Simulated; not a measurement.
Ge32Br4: results and run times by method

The system is a slab of composition Ge32Br4. A run at the HSE06 level (36 atoms, 4×3×1 k mesh) needed 1.7 min, on one NVIDIA GB300 GPU and 8 threads of an Arm Neoverse V2.

Cell: 36 atoms, edges of 4.013, 5.676 and 45.599 Å, angles of 90°. Single point with forces, populations and analysis of states, computed with an electronic-structure code. Settings: plane waves to 420 eV with PAW; a 4×3×1 k mesh; no spin polarisation. HSE06 took 1.7 min on one NVIDIA GB300 GPU and 8 threads of an Arm Neoverse V2. Result: gap 0.87 eV, largest force 0.187 eV/Å.

Starting cell: 36 atoms, edges of 4.013, 5.676 and 45.599 Å, angles of 90°. Its atoms' positions may differ from those above. Relaxation of the atoms, computed with an electronic-structure code. Further output: populations. Settings: plane waves to 420 eV with PAW; a 6×4×1 k mesh; no spin polarisation. PBEsol took 65 s on one NVIDIA GB300 GPU and 8 threads of an Arm Neoverse V2. Result: gap 0.03 eV.

Times are wall-clock times, each measured once on a host shared with other jobs, which makes it rough. Other jobs may have used the GPU too. The program was a development build of December 2026, and later builds may differ in speed. Gaps lie between the cell's highest filled and lowest empty level on the k mesh. Results belong to these settings; their convergence is not shown here.
